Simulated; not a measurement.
# C2H6BClO at 8 levels of theory: results, times and hardware

C2H6BClO (SMILES COBCCl) has 11 atoms, and is taken here as neutral and with spin multiplicity 1. A run at the CCSD(T)/def2-TZVPP level (250 basis functions) took 2.5 min, on 4 threads of an Arm Neoverse V1.

Neighbour distances include: C–Cl 1.80 Å, C–O 1.41 Å, B–O 1.34 Å, B–C 1.57 Å. Single points, run with an electronic-structure code. Each run used 4 threads of an Arm Neoverse V1.

| Method | Basis | Energy (hartree) | Correlation energy (hartree) | HOMO–LUMO gap (eV) | Dipole (D) | Wall time | Notes |
| --- | --- | --- | --- | --- | --- | --- | --- |
| PBE-D4 | def2-TZVPP (250 functions) | −639.79964 | – | 5.10 | 2.47 | 2.3 s | also forces |
| r²SCAN-D4 | def2-TZVPP (250 functions) | −640.08218 | – | 5.71 | 2.56 | 4.5 s | also forces |
| PBE0-D4 | def2-TZVPP (250 functions) | −639.85614 | – | 7.50 | – | 2.7 s |  |
| ωB97M-V | def2-TZVPP (250 functions) | −640.11290 | – | 11.71 | 2.57 | 11 s | also forces |
| ωB97X-V | def2-TZVPP (250 functions) | −640.09624 | – | 12.12 | – | 7.0 s |  |
| B2PLYP | def2-TZVPP (250 functions) | −639.93753 | – | – | – | 4.8 s | 9 frozen orbitals |
| MP2 | def2-QZVPP (478 functions) | −639.35882 | −0.93704 | – | – | 21 s | 9 frozen orbitals |
| CCSD(T) | def2-TZVPP (250 functions) | −639.35644 | −0.95609 | – | – | 2.5 min | 9 frozen orbitals |

On like hardware and at like settings, r²SCAN-D4/def2-TZVPP took about 2.0 times as long as PBE-D4/def2-TZVPP, and ωB97M-V/def2-TZVPP about 4.5 times. No ratio to PBE-D4/def2-TZVPP is drawn for the other higher levels, since the runs differ in settings.

The CCSD(T)/def2-TZVPP run was launched with `dft run in.yaml --threads 4 --pin off --events-out ev --progress --plain --max-ram 10444MiB`.

Each time is the wall time of a single run on a host shared with other jobs, which makes it rough. The times of the program are those of a development build of December 2026. Unless noted, its times include a search for a lower state from other starts. Results belong to these settings; their convergence is not shown here.
